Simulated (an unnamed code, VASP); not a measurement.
# What PBE and HSE06 cost for B18N17S

The system is a supercell of composition B18N17S with a charge of +1 per cell. A run at the HSE06 level (36 atoms, 1×1×1 shifted k mesh) needed 11 s in the unnamed code, on 8 threads of an Arm Neoverse V2, building on an earlier run.

Cell: 36 atoms, edges of 7.465, 7.465 and 6.495 Å, angles of 90°, 90° and 120°, 8.71 Å³ per atom. Single points with forces, computed with the unnamed code. Settings: a 1×1×1 shifted k mesh; no spin polarisation. Each run used 8 threads of an Arm Neoverse V2.
- PBE (plane waves to 550 eV with PAW (an earlier set)): 1.9 s; gap 3.65 eV, largest force 0.022 eV/Å
- r²SCAN (plane waves to 500 eV with PAW (an earlier set)): 2.5 s; gap 4.16 eV, largest force 0.223 eV/Å
- HSE06 (plane waves to 420 eV with PAW (an earlier set); started from an earlier run; also populations and analysis of states): 11 s; gap 4.99 eV, largest force 0.288 eV/Å

No ratio to PBE is drawn for r²SCAN or HSE06, since the runs differ in settings.

The cell is the same as above. Single points with forces and stress, computed with VASP 6.6.1. Settings: a 1×1×1 shifted k mesh; no spin polarisation; symmetry off. Each one ran with 1 MPI rank on an Intel Xeon.
- PBE (plane waves to 520 eV with PAW (B, N, S); also fields on a grid): largest force 0.050 eV/Å
- r²SCAN (plane waves to 580 eV with PAW (B, N, S)): largest force 0.243 eV/Å
- HSE06 (plane waves to 520 eV with PAW (B, N, S); PRECFOCK = Fast; also fields on a grid): largest force 0.323 eV/Å

The HSE06 (unnamed code) run was launched with `dft run input.yaml --threads 8 --pin off --max-ram 19783MiB --backend cpu --events-out ev --progress --plain --runs-dir out`.

Times are wall-clock times, each measured once on a host shared with other jobs, which makes it rough. The unnamed code was a development build of December 2026, and later builds may differ in speed. Gaps lie between the cell's highest filled and lowest empty level on the k mesh. The 1×1×1 mesh is coarse, and a denser one would cost more. Results belong to these settings; their convergence is not shown here.
